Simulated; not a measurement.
CH2BNSe: results and run times by method

CH2BNSe has 6 atoms, and is taken here as neutral and with spin multiplicity 3, which need not be its ground state. A run at the BCCD(T)/def2-mTZVP level (99 basis functions) took 32 s, on 2 threads of an Intel Xeon 6975P-C (Granite Rapids).

Neighbour distances include: C–Se 1.95 Å, B–Se 2.00 Å, C–N 1.28 Å, B–N 1.45 Å. Single points, computed with an electronic-structure code. Settings: unrestricted. Hardware for each run: 2 threads of an Intel Xeon 6975P-C (Granite Rapids).

Method         Basis                      Energy (hartree)  Correlation energy (hartree)  Wall time  Notes
PBEsol-D3(BJ)  cc-pVTZ (161 functions)    −2517.79624       –                             3.7 s
BCCD(T)        def2-mTZVP (99 functions)  −2518.50907       −0.62876                      32 s       12 frozen orbitals; density fitting

No ratio is drawn from the two times, since the runs differ in settings. The T1 diagnostic reaches 0.076, so coupled cluster is less dependable here than usual.

The BCCD(T)/def2-mTZVP run was launched with:
    dft run in.yaml --threads 2 --pin off --events-out ev --progress --plain --max-ram 4352MiB

Times are wall-clock times, each measured once on a host shared with other jobs, which makes it rough. The times of the program are those of a development build of December 2026. Unless noted, its times include a search for a lower state from other starts. Results belong to these settings; their convergence is not shown here.
